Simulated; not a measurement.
# How long does HSE06 take for K2PbH6O6?

The system is a crystal of composition K2PbH6O6. A run at the HSE06 level (15 atoms, 4×4×4 k mesh) needed 88 s, on one NVIDIA H100 GPU and 2 threads of an AMD EPYC 7R13 (Zen 3). Every run below took under five minutes.

Cell: 15 atoms, space group R-3, edges of 5.742 Å, angles of 70.7°, 10.89 Å³ per atom. Single points with forces, stress and bands on a path, computed with an electronic-structure code. Settings: no spin polarisation. Hardware for each run: one NVIDIA H100 GPU and 2 threads of an AMD EPYC 7R13 (Zen 3).
- PBE (plane waves to 420 eV with PAW; 6×6×6 mesh): 3.6 s; gap 2.40 eV, pressure 3.8 GPa, largest force 0.437 eV/Å
- r²SCAN (plane waves to 500 eV with PAW; 6×6×6 mesh): 3.6 s; gap 2.80 eV, pressure 0.0 GPa, largest force 0.004 eV/Å
- HSE06 (plane waves to 420 eV with PAW; 4×4×4 mesh; also fields on a grid): 88 s; gap 3.79 eV, pressure −0.4 GPa, largest force 0.263 eV/Å
- PBE0 (plane waves to 420 eV with PAW; 4×4×4 mesh): 2.0 min; gap 4.53 eV, pressure −0.5 GPa, largest force 0.271 eV/Å

No ratio to PBE is drawn for r²SCAN, HSE06 or PBE0, since the runs differ in settings.

Starting cell: 15 atoms, space group R-3, edges of 5.773 Å, angles of 74.1°, 11.59 Å³ per atom. Relaxation of cell and atoms, computed with an electronic-structure code. Settings: plane waves to 500 eV with PAW; a 4×4×4 k mesh; no spin polarisation. r²SCAN took 14 s on one NVIDIA H100 GPU and 2 threads of an AMD EPYC 7R13 (Zen 3). Result: relaxed volume 10.89 Å³/atom, gap 2.80 eV.

Times are wall-clock times, each measured once on a shared host, where other jobs can slow it. Other jobs may have used the GPU too. The times of the program are those of a development build of December 2026. Gaps are read on the k mesh, which can miss the band edges. The results hold for the settings shown, and need not be converged.
